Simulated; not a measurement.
# C2H8AlO2: results and run times by method

C2H8AlO2 (SMILES C[O][Al]([CH3])[OH2+]) has 13 atoms, and is taken here with a charge of +1 and with spin multiplicity 1. A run at the r²SCAN-D4/def2-SVP level (114 basis functions) needed 2.0 s, on 2 threads of an Arm Neoverse V1. Every run below took under ten seconds.

Neighbour distances include: Al–O 1.63 to 1.87 Å, Al–C 1.96 Å, C–O 1.42 Å, O–H 0.97 Å. Single points, computed with an electronic-structure code. Each one ran with 2 threads of an Arm Neoverse V1.
- r²SCAN-D4 (def2-SVP, 114 functions; no search from other starts): 2.0 s; energy −473.33413 hartree
- HF (STO-3G, 37 functions): 0.18 s; energy −466.11837 hartree

No cost ratio is given, since the runs differ in settings.

The r²SCAN-D4/def2-SVP run was launched with `dft run input.yaml --threads 2 --pin off --max-ram 4350MiB --events-out events.jsonl --progress --plain --runs-dir runs`.

Times are wall-clock times, each measured once on a shared host, where other jobs can slow it. The times of the program are those of a development build of December 2026. Unless noted, its times include a search for a lower state from other starts. The results hold for the settings shown, and need not be converged.
